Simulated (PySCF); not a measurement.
# Timings for C4H2N2SSe: KT2 and PBE0

C4H2N2SSe (SMILES N#Cc1ncsc1[SeH]) has 10 atoms, and is taken here as neutral and with spin multiplicity 1. A run at the PBE0/def2-SVP level (144 basis functions) finished in 6.7 s in PySCF, on 1 thread of an Arm Neoverse V2. Every run below took under a minute.

Neighbour distances include: C–Se 1.88 Å, C–S 1.73 to 1.75 Å, C–N 1.15 to 1.36 Å, C–C 1.38 to 1.41 Å. Single point, run with PySCF 2.14.0 (with in-house routines). Settings: def2-SVP (144 functions); density fitting; continuum solvent, tetrahydrofuran. PBE0 took 6.7 s on 1 thread of an Arm Neoverse V2. Result: energy −3061.51014 hartree, HOMO–LUMO gap 5.18 eV, dipole 7.27 D.

The geometry is the same as above. NMR calculation, run with PySCF 2.14.0 (with in-house routines). Settings: pcSseg-1 (177 functions); density fitting; continuum solvent, tetrahydrofuran. KT2 took 14 s on 1 thread of an Arm Neoverse V2. Result: mean C shielding 54.9 ppm, mean H shielding 24.91 ppm, HOMO–LUMO gap 3.39 eV.

Each time is the wall time of a single run on a shared host, where other jobs can slow it. Results belong to these settings; their convergence is not shown here.
